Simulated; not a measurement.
How long does CCSD(T) take for BSiH2OCl?

BSiH2OCl (SMILES B[Si](=O)Cl) has 6 atoms, and is taken here as neutral and with spin multiplicity 1. A run at the CCSD(T)/def2-TZVPP level (174 basis functions) finished in 31 s, on 2 threads of an Arm Neoverse V2. Every run below took under a minute.

Neighbour distances: Si–Cl 2.04 Å, Si–O 1.51 Å, B–Si 1.99 Å, B–H 1.19 Å. Single points, computed with an electronic-structure code. Settings: def2-TZVPP (174 functions). Each run used 2 threads of an Arm Neoverse V2.

Method     Energy (hartree)  Correlation energy (hartree)  HOMO–LUMO gap (eV)  Wall time  Notes
PBE-D4     −850.60588        –                             –                   2.0 s
r²SCAN-D4  −850.94854        –                             –                   3.5 s
B3LYP-D4   −851.10732        –                             –                   2.2 s
PBE0-D4    −850.66799        –                             5.05                2.2 s
ωB97M-V    −850.98154        –                             –                   7.5 s
CCSD(T)    −849.92435        −0.69080                      –                   31 s       12 frozen orbitals

At the same numerical settings on the same kind of machine, r²SCAN-D4 took about 1.8 times as long as PBE-D4, ωB97M-V about 3.8 times and CCSD(T) about 16 times.

The CCSD(T) run was launched with:
    dft run in.yaml --threads 2 --pin off --events-out ev --progress --plain --max-ram 4352MiB

Each time is the wall time of a single run on a host shared with other jobs, which makes it rough. The times of the program are those of a development build of December 2026. Unless noted, its times include a search for a lower state from other starts. The results hold for the settings shown, and need not be converged.
